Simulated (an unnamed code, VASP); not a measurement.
# What PBE and HSE06 cost for Si22PO48

The system is a supercell of composition Si22PO48 with a charge of −3 per cell. A run at the HSE06 level (71 atoms, 1×1×1 k mesh) finished in 57 s in the unnamed code, on 8 threads of an Intel Xeon Platinum 8488C (Sapphire Rapids), building on an earlier run.

Cell: 71 atoms, edges of 10.042, 10.042 and 11.019 Å, angles of 90°, 90° and 120°, 13.55 Å³ per atom. Single points with forces, computed with the unnamed code. Settings: a 1×1×1 k mesh; no spin polarisation. Each run used 8 threads of an Intel Xeon Platinum 8488C (Sapphire Rapids).

| Method | Basis | Gap (eV) | Largest force (eV/Å) | Wall time | Notes |
| --- | --- | --- | --- | --- | --- |
| PBE | PAW (an earlier set), 420 eV | 3.03 | 0.016 | 3.3 s | started from an earlier run |
| r²SCAN | PAW (an earlier set), 500 eV | 3.55 | 0.827 | 11 s |  |
| HSE06 | PAW (an earlier set), 420 eV | 4.67 | 1.191 | 57 s | started from an earlier run; also populations and analysis of states |

No ratio to PBE is drawn for r²SCAN or HSE06, since the runs differ in settings. The gap is 1.64 eV wider with HSE06 than with PBE.

The cell is the same as above. Single points with forces and stress, run with VASP 6.6.1. Settings: a 1×1×1 k mesh; no spin polarisation.

| Method | Basis | Largest force (eV/Å) | Hardware | Notes |
| --- | --- | --- | --- | --- |
| r²SCAN | PAW (O, P, Si), 580 eV | 0.985 | 1 MPI rank, AMD EPYC (Zen 5) | also fields on a grid |
| HSE06 | PAW (O, P, Si), 520 eV | 1.317 | 1 × NVIDIA H100 + 4 MPI ranks, AMD EPYC 7R13 (Zen 3) | PRECFOCK = Fast |

The forces show that the atoms are well away from equilibrium.

The HSE06 (unnamed code) run was launched with `dft run input.yaml --threads 8 --pin off --max-ram 19783MiB --backend cpu --events-out ev --progress --plain --runs-dir out`.

Times are wall-clock times, each measured once on a shared host, where other jobs can slow it. The unnamed code was a development build of December 2026, and later builds may differ in speed. Gaps lie between the cell's highest filled and lowest empty level on the k mesh. The 1×1×1 mesh is coarse, and a denser one would cost more. The results hold for the settings shown, and need not be converged.
